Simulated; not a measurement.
# Ru3Si: results and run times by method

The system is a crystal of composition Ru3Si. A run at the r²SCAN level (4 atoms, 12×12×6 k mesh) needed 9.0 s, on 1 thread of an AMD EPYC 9R45 (Zen 5). Every run below took under a minute.

Cell: 4 atoms, space group P4/mmm, edges of 2.825, 2.825 and 6.649 Å, angles of 90°, 13.27 Å³ per atom. Single points with forces and stress, run with an electronic-structure code. Settings: a 12×12×6 k mesh; no spin polarisation. Hardware for each run: 1 thread of an AMD EPYC 9R45 (Zen 5).
- PBE (plane waves to 420 eV with PAW; also bands on a path, DOS, Bader charges, populations and fields on a grid): 32 s; no gap, pressure 0.0 GPa, largest force 0.001 eV/Å
- r²SCAN (plane waves to 500 eV with PAW): 9.0 s; no gap, pressure −6.2 GPa, largest force 0.107 eV/Å

No ratio is drawn from the two times, since the runs differ in settings.

The r²SCAN run was launched with `dft run input.yaml --threads 1 --pin off --max-ram 2560MiB --backend cpu --events-out ev --progress --plain --runs-dir out`.

Each time is the wall time of a single run on a host shared with other jobs, which makes it rough. The program was a development build of December 2026, and later builds may differ in speed. The results hold for the settings shown, and need not be converged.
